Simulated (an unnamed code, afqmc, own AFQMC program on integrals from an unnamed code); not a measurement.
CH3Cl2SeZr: results and run times by method

CH3Cl2SeZr has 8 atoms, and is taken here as neutral and with spin multiplicity 4, which need not be its ground state. A run at the CCSD(T)/def2-QZVPP level (457 basis functions) needed 2.5 min in the unnamed code, on one NVIDIA H100 GPU and 2 threads of an AMD EPYC 7R13 (Zen 3).

Neighbour distances: Zr–Se 2.75 Å, Zr–Cl 2.37 Å, C–Se 1.95 Å, C–H 1.10 Å. Single points, run with the unnamed code. Settings: unrestricted; core potential.

Method   Basis                       Energy (hartree)  Correlation energy (hartree)  Wall time  Hardware                                            Notes
PBE      def2-TZVP (211 functions)   −3408.26680       –                             6.0 s      1 × NVIDIA H100 + 1 thread, AMD EPYC 7R13 (Zen 3)
r²SCAN   def2-TZVP (211 functions)   −3408.97938       –                             6.5 s      1 × NVIDIA H100 + 1 thread, AMD EPYC 7R13 (Zen 3)
B3LYP    def2-TZVP (211 functions)   −3409.13022       –                             4.3 s      1 × NVIDIA H100 + 1 thread, AMD EPYC 7R13 (Zen 3)
PBE0     def2-TZVP (211 functions)   −3408.40077       –                             3.8 s      1 × NVIDIA H100 + 1 thread, AMD EPYC 7R13 (Zen 3)
ωB97M-V  def2-TZVP (211 functions)   −3408.75516       –                             11 s       1 × NVIDIA H100 + 1 thread, AMD EPYC 7R13 (Zen 3)
B2PLYP   def2-TZVP (211 functions)   −3408.16691       –                             8.0 s      1 × NVIDIA H100 + 1 thread, AMD EPYC 7R13 (Zen 3)   29 frozen orbitals
CCSD(T)  def2-TZVPP (261 functions)  −3406.03713       −0.86467                      44 s       1 × NVIDIA H100 + 2 threads, AMD EPYC 7R13 (Zen 3)  29 frozen orbitals
CCSD(T)  def2-QZVPP (457 functions)  −3406.18055       −0.93143                      2.5 min    1 × NVIDIA H100 + 2 threads, AMD EPYC 7R13 (Zen 3)  29 frozen orbitals

No ratio to PBE/def2-TZVP is drawn for the higher levels, because of different hardware or settings or searches for a lower state.

The geometry is the same as above. Single point, run with afqmc (an in-house AFQMC program). Settings: def2-SVP (128 functions); unrestricted; 31 correlated electrons; integrals made beforehand. AFQMC/CISD (phaseless, with the CISD trial state; statistical error 0.44 millihartree) result: energy −3405.15156 hartree.

The CCSD(T)/def2-QZVPP run was launched with:
    dft run in.yaml --threads 2 --pin off --events-out ev --progress --plain --max-ram 34560MiB --backend cuda --devices 0, --max-vram 37GiB

Each time is the wall time of a single run on a shared host, where other jobs can slow it. Other jobs may have used the GPU too. The times of the unnamed code are those of a development build of December 2026. Unless noted, its times include a search for a lower state from other starts. Results belong to these settings; their convergence is not shown here.
